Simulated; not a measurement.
# How long does r²SCAN take for Ba2CaMoO6?

The system is a crystal of composition Ba2CaMoO6. A relaxation of cell and atoms at the r²SCAN level (10 atoms, 8×8×8 k mesh) took 2.4 min, on 4 threads of an Intel Xeon Platinum 8259CL (Cascade Lake).

Starting cell: 10 atoms, space group I4/m, edges of 5.981 Å, angles of 120.3°, 120.3° and 89.4°, 15.06 Å³ per atom. Relaxations of cell and atoms, computed with an electronic-structure code. Settings: an 8×8×8 k mesh; no spin polarisation. Each one ran with 4 threads of an Intel Xeon Platinum 8259CL (Cascade Lake).

| Method | Basis | Relaxed volume (Å³/atom) | Gap (eV) | Wall time | Notes |
| --- | --- | --- | --- | --- | --- |
| PBE-D3(BJ) | PAW, 420 eV | 14.73 | 2.24 | 98 s |  |
| PBEsol | PAW, 420 eV | 14.45 | 2.25 | 1.7 min | also fields on a grid |
| r²SCAN | PAW, 500 eV | 14.76 | 2.57 | 2.4 min |  |

No ratio to PBE-D3(BJ) is drawn for r²SCAN, since the runs differ in settings.

The r²SCAN run was launched with `dft run input.yaml --threads 4 --pin off --max-ram 10240MiB --backend cpu --events-out ev --progress --plain --runs-dir out`.

Times are wall-clock times, each measured once on a host shared with other jobs, which makes it rough. The times of the program are those of a development build of December 2026. Gaps are read on the k mesh, which can miss the band edges. The results hold for the settings shown, and need not be converged.
